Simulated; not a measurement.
# C4H11ClSi at 2 levels of theory: results, times and hardware

C4H11ClSi (SMILES CC[Si](C)(C)Cl) has 17 atoms, and is taken here as neutral and with spin multiplicity 3, which need not be its ground state. A run at the PBE0/def2-SVPD level (219 basis functions) took 83 s, on 2 threads of an Arm Neoverse V2.

Neighbour distances: Si–Cl 2.11 Å, Si–C 1.88 to 1.89 Å, C–C 1.54 Å, C–H 1.10 Å. Single point, run with an electronic-structure code. Settings: def2-SVPD (219 functions); unrestricted. PBE0 took 83 s on 2 threads of an Arm Neoverse V2. Result: energy −907.76033 hartree.

Another geometry was used too. Neighbour distances: Si–Cl 2.04 Å, Si–C 1.90 to 1.91 Å, C–C 1.53 Å, C–H 1.09 Å. Single point, run with an electronic-structure code. Settings: def2-SVP (147 functions); unrestricted; no search from other starts. r²SCAN-D4 took 12 s on 2 threads of an Arm Neoverse V2. Result: energy −908.03852 hartree.

The PBE0/def2-SVPD run was launched with `dft run input.yaml --threads 2 --pin off --max-ram 4350MiB --events-out events.jsonl --progress --plain --runs-dir runs`.

Times are wall-clock times, each measured once on a host shared with other jobs, which makes it rough. The times of the program are those of a development build of December 2026. Unless noted, its times include a search for a lower state from other starts. The results hold for the settings shown, and need not be converged.
